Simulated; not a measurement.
C4H9BrGe at 2 levels of theory: results, times and hardware

C4H9BrGe (SMILES [Br][GeH2][CH]1CCC1) has 15 atoms, and is taken here as neutral and with spin multiplicity 3, which need not be its ground state. A run at the PBE0/def2-SVPD level (231 basis functions) finished in 53 s, on 4 threads of an Arm Neoverse V2. Every run below took under a minute.

Neighbour distances include: Ge–Br 2.35 Å, Ge–C 1.97 Å, C–C 1.55 to 1.56 Å, Ge–H 1.54 Å. Single point, computed with an electronic-structure code. Settings: def2-SVPD (231 functions); unrestricted. PBE0 took 53 s on 4 threads of an Arm Neoverse V2. Result: energy −4807.38718 hartree.

Another geometry was used too. Neighbour distances include: Ge–Br 2.28 Å, Ge–C 1.99 Å, C–C 1.54 Å, Ge–H 1.52 Å. Single point, run with an electronic-structure code. Settings: def2-SVP (165 functions); unrestricted; no search from other starts. r²SCAN-D4 took 6.9 s on 4 threads of an Arm Neoverse V2. Result: energy −4807.99476 hartree.

The PBE0/def2-SVPD run was launched with:
    dft run input.yaml --threads 4 --pin off --max-ram 7830MiB --events-out events.jsonl --progress --plain --runs-dir runs

Each time is the wall time of a single run on a shared host, where other jobs can slow it. The program was a development build of December 2026, and later builds may differ in speed. Unless noted, its times include a search for a lower state from other starts. The results hold for the settings shown, and need not be converged.
